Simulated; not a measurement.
# CH4AlBSi: results and run times by method

CH4AlBSi has 8 atoms, and is taken here as neutral and with spin multiplicity 1. A run at the CCSD(T)/def2-TZVP level (160 basis functions) needed 17 s, on 2 threads of an Arm Neoverse V1. Every run below took under a minute.

Neighbour distances include: Al–Si 2.54 Å, Si–C 1.79 Å, B–Si 2.04 Å, Al–B 2.19 Å. Single points, computed with an electronic-structure code. Each run used 2 threads of an Arm Neoverse V1.
- PBE0 (def2-TZVPD, 196 functions; also forces): 6.0 s; energy −596.93614 hartree, HOMO–LUMO gap 5.28 eV, dipole 0.69 D
- CCSD(T) (def2-TZVP, 160 functions; 12 frozen orbitals): 17 s; energy −596.20057 hartree, correlation energy −0.50849 hartree

No ratio is drawn from the two times, since the runs differ in settings.

Another geometry was used too. Neighbour distances include: Al–Si 2.47 Å, Si–C 1.82 Å, B–Si 2.41 Å, Al–B 2.17 Å. Single point, run with an electronic-structure code. Settings: def2-SVP (84 functions); no search from other starts. r²SCAN-D4 took 1.7 s on 2 threads of an Arm Neoverse V1. Result: energy −596.86734 hartree.

The CCSD(T)/def2-TZVP run was launched with `dft run input.yaml --threads 2 --pin off --max-ram 4350MiB --events-out events.jsonl --progress --plain --runs-dir runs`.

Times are wall-clock times, each measured once on a shared host, where other jobs can slow it. The program was a development build of December 2026, and later builds may differ in speed. Unless noted, its times include a search for a lower state from other starts. Results belong to these settings; their convergence is not shown here.
